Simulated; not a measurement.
# Timings for C2H4ClNSi: BLYP, CCSD(T) and more

C2H4ClNSi (SMILES N=C=C([SiH3])Cl) has 9 atoms, and is taken here as neutral and with spin multiplicity 1. A run at the CCSD(T)/def2-TZVPP level (233 basis functions) needed 81 s, on 4 threads of an Arm Neoverse V2. Every run below took under five minutes.

Neighbour distances include: C–Cl 1.74 Å, Si–C 1.86 Å, C–N 1.21 Å, C–C 1.31 Å. Single points, computed with an electronic-structure code. Hardware for each run: 4 threads of an Arm Neoverse V2.

| Method | Basis | Energy (hartree) | Correlation energy (hartree) | HOMO–LUMO gap (eV) | Dipole (D) | Wall time | Notes |
| --- | --- | --- | --- | --- | --- | --- | --- |
| BLYP-D4 | def2-TZVPP (233 functions) | −883.05312 | – | 3.39 | – | 1.5 s |  |
| revPBE-D4 | def2-TZVPP (233 functions) | −882.92803 | – | 3.40 | – | 1.6 s |  |
| B97M-V | def2-TZVPP (233 functions) | −882.88252 | – | 3.99 | – | 6.0 s |  |
| r²SCAN-D4 | def2-TZVPP (233 functions) | −882.95050 | – | 3.75 | 1.84 | 3.8 s | also forces |
| HSE06-D4 | def2-TZVPP (233 functions) | −882.63329 | – | 4.80 | – | 2.9 s |  |
| PBE0-D4 | def2-TZVPP (233 functions) | −882.65499 | – | 5.58 | – | 2.7 s |  |
| ωB97X-V | def2-TZVPP (233 functions) | −882.92333 | – | 10.13 | – | 6.5 s |  |
| PBE-QIDH | def2-TZVPP (233 functions) | −882.45322 | – | – | – | 4.4 s | 13 frozen orbitals |
| MP2 | x2c-TZVPPall (233 functions) | −883.85243 | −0.81746 | – | – | 25 s | 13 frozen orbitals; also forces |
| RPA@PBE | def2-TZVPP (233 functions) | −882.25394 | −1.35256 | – | – | 3.4 s | 13 frozen orbitals |
| CCSD(T) | def2-TZVPP (233 functions) | −881.86526 | −0.90152 | – | – | 81 s | 13 frozen orbitals |

With matching settings and hardware, PBE-QIDH/def2-TZVPP took about 2.9 times as long as BLYP-D4/def2-TZVPP, RPA@PBE/def2-TZVPP about 2.2 times and CCSD(T)/def2-TZVPP about 54 times. No ratio to BLYP-D4/def2-TZVPP is drawn for r²SCAN-D4/def2-TZVPP or MP2/x2c-TZVPPall, since the runs differ in settings.

The CCSD(T)/def2-TZVPP run was launched with `dft run in.yaml --threads 4 --pin off --events-out ev --progress --plain --max-ram 10444MiB`.

Each time is the wall time of a single run on a host shared with other jobs, which makes it rough. The program was a development build of December 2026, and later builds may differ in speed. Unless noted, its times include a search for a lower state from other starts. Results belong to these settings; their convergence is not shown here.
